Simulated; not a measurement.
# C8H14 at 3 levels of theory: results, times and hardware

C8H14 (SMILES C=C1CCC(C)(C)C1) has 22 atoms, and is taken here as neutral and with spin multiplicity 1. A run at the PBE0-D4/def2-TZVP level (332 basis functions) finished in 15 s, on 2 threads of an AMD EPYC 7R43 (Zen 3). Every run below took under a minute.

Neighbour distances: C–C 1.32 to 1.54 Å, C–H 1.08 to 1.09 Å. Single points, run with an electronic-structure code. Each one ran with 2 threads of an AMD EPYC 7R43 (Zen 3).

| Method | Basis | Energy (hartree) | HOMO–LUMO gap (eV) | Wall time | Notes |
| --- | --- | --- | --- | --- | --- |
| r²SCAN-D4 | def2-SVP (182 functions) | −312.84452 | 5.61 | 5.4 s | no search from other starts |
| HF | STO-3G (54 functions) | −307.41274 | – | 0.69 s |  |

No cost ratio is given, since the runs differ in settings.

Another geometry was used too. Neighbour distances: C–C 1.34 to 1.55 Å, C–H 1.09 to 1.11 Å. Single point, run with an electronic-structure code. Settings: def2-TZVP (332 functions). PBE0-D4 took 15 s on 2 threads of an AMD EPYC 7R43 (Zen 3). Result: energy −313.00801 hartree.

The PBE0-D4/def2-TZVP run was launched with `dft run input.yaml --threads 2 --pin off --max-ram 5220MiB --events-out events.jsonl --progress --plain --runs-dir runs`.

Each time is the wall time of a single run on a host shared with other jobs, which makes it rough. The times of the program are those of a development build of December 2026. Unless noted, its times include a search for a lower state from other starts. The results hold for the settings shown, and need not be converged.
